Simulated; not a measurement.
# Timings for C3H2Cl2O: r²SCAN, CCSD(T) and more

C3H2Cl2O (SMILES O=C(Cl)C=CCl) has 8 atoms, and is taken here as neutral and with spin multiplicity 1. A run at the CCSD(T)/def2-SVP level (102 basis functions) finished in 8.7 s, on 2 threads of an Intel Xeon. Every run below took under ten seconds.

Neighbour distances: C–Cl 1.72 to 1.81 Å, C–O 1.19 Å, C–C 1.34 to 1.48 Å, C–H 1.09 Å. Single points, run with an electronic-structure code. Each run used 2 threads of an Intel Xeon.

| Method | Basis | Energy (hartree) | Correlation energy (hartree) | Wall time | Notes |
| --- | --- | --- | --- | --- | --- |
| MP2 | def2-TZVPP (236 functions) | −1109.78098 | −1.07548 | 7.5 s | 14 frozen orbitals |
| CCSD(T) | def2-SVP (102 functions) | −1109.07356 | −0.90818 | 8.7 s | 14 frozen orbitals |

No ratio is drawn from the two times, since the runs differ in settings.

Another geometry was used too. Neighbour distances: C–Cl 1.69 to 1.77 Å, C–O 1.19 Å, C–C 1.34 to 1.45 Å, C–H 1.08 Å. Single point, computed with an electronic-structure code. Settings: def2-SVP (102 functions); no search from other starts. r²SCAN-D4 took 1.7 s on 2 threads of an Intel Xeon. Result: energy −1110.53803 hartree.

The CCSD(T)/def2-SVP run was launched with `dft run input.yaml --threads 2 --pin off --max-ram 4350MiB --events-out events.jsonl --progress --plain --runs-dir runs`.

Each time is the wall time of a single run on a shared host, where other jobs can slow it. The times of the program are those of a development build of December 2026. Unless noted, its times include a search for a lower state from other starts. The results hold for the settings shown, and need not be converged.
